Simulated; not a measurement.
The cost of calculations on CH5GaOSi

CH5GaOSi has 9 atoms, and is taken here as neutral and with spin multiplicity 1. A run at the CCSD(T)/def2-TZVPP level (222 basis functions) took 94 s, on 4 threads of an Arm Neoverse V1. Every run below took under five minutes.

Neighbour distances include: Ga–C 2.05 Å, Si–O 1.66 Å, Si–C 1.83 Å, Si–H 1.50 Å. Single points, computed with an electronic-structure code. Each one ran with 4 threads of an Arm Neoverse V1.

Method     Basis                       Energy (hartree)  Correlation energy (hartree)  HOMO–LUMO gap (eV)  Dipole (D)  Wall time  Notes
PBE-D4     def2-TZVPP (222 functions)  −2330.20770       –                             2.74                0.15        2.3 s      also forces
r²SCAN-D4  def2-TZVPP (222 functions)  −2330.68103       –                             3.12                0.10        4.4 s      also forces
B3LYP-D4   def2-TZVPP (222 functions)  −2330.87460       –                             4.02                0.27        4.1 s      also forces
PBE0-D4    def2-TZVPP (222 functions)  −2330.28073       –                             4.42                –           2.8 s
ωB97X-V    def2-TZVPP (222 functions)  −2330.51876       –                             8.42                –           7.5 s
B2PLYP     def2-TZVPP (222 functions)  −2330.21164       –                             –                   –           4.7 s      16 frozen orbitals
MP2        def2-QZVPP (423 functions)  −2329.01434       −1.03061                      –                   –           20 s       16 frozen orbitals
CCSD(T)    def2-TZVPP (222 functions)  −2328.72992       −0.80103                      –                   –           94 s       16 frozen orbitals

At the same numerical settings on the same kind of machine, r²SCAN-D4/def2-TZVPP took about 1.9 times as long as PBE-D4/def2-TZVPP, and B3LYP-D4/def2-TZVPP about 1.8 times. No ratio to PBE-D4/def2-TZVPP is drawn for the other higher levels, since the runs differ in settings.

The CCSD(T)/def2-TZVPP run was launched with:
    dft run in.yaml --threads 4 --pin off --events-out ev --progress --plain --max-ram 10444MiB

Each time is the wall time of a single run on a shared host, where other jobs can slow it. The program was a development build of December 2026, and later builds may differ in speed. Unless noted, its times include a search for a lower state from other starts. Results belong to these settings; their convergence is not shown here.
